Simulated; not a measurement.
# How long does HSE06 take for MgGa15N16H?

The system is a supercell of composition MgGa15N16H with a charge of +1 per cell. A run at the HSE06 level (33 atoms, 1×1×1 shifted k mesh) needed 54 s, on one NVIDIA H100 GPU and 2 threads of an AMD EPYC 7R13 (Zen 3), building on an earlier run. Every run below took under a minute.

Cell: 33 atoms, edges of 6.437, 6.437 and 10.487 Å, angles of 90°, 90° and 120°, 11.40 Å³ per atom. Single points with forces, computed with an electronic-structure code. Settings: a 1×1×1 shifted k mesh; spin-polarised; total moment held. Hardware for each run: one NVIDIA H100 GPU and 2 threads of an AMD EPYC 7R13 (Zen 3).

| Method | Basis | Gap (eV) | Largest force (eV/Å) | Net moment (μB) | Wall time | Notes |
| --- | --- | --- | --- | --- | --- | --- |
| PBE | PAW (an earlier set), 550 eV | 0.16 | 0.021 | 1.00 | 4.7 s |  |
| r²SCAN | PAW (an earlier set), 500 eV | 0.22 | 0.382 | 1.00 | 7.1 s |  |
| HSE06 | PAW (an earlier set), 420 eV | 0.77 | 0.358 | 1.00 | 54 s | started from an earlier run; also populations, field gradients and analysis of states |

No ratio to PBE is drawn for r²SCAN or HSE06, since the runs differ in settings. At one k point in this cell, the results of HSE06 may be off.

Each time is the wall time of a single run on a host shared with other jobs, which makes it rough. Other jobs may have used the GPU too. The times of the program are those of a development build of December 2026. With spin, its times can include a search for a lower state. Gaps lie between the cell's highest filled and lowest empty level on the k mesh. The 1×1×1 mesh is coarse, and a denser one would cost more. The results hold for the settings shown, and need not be converged.
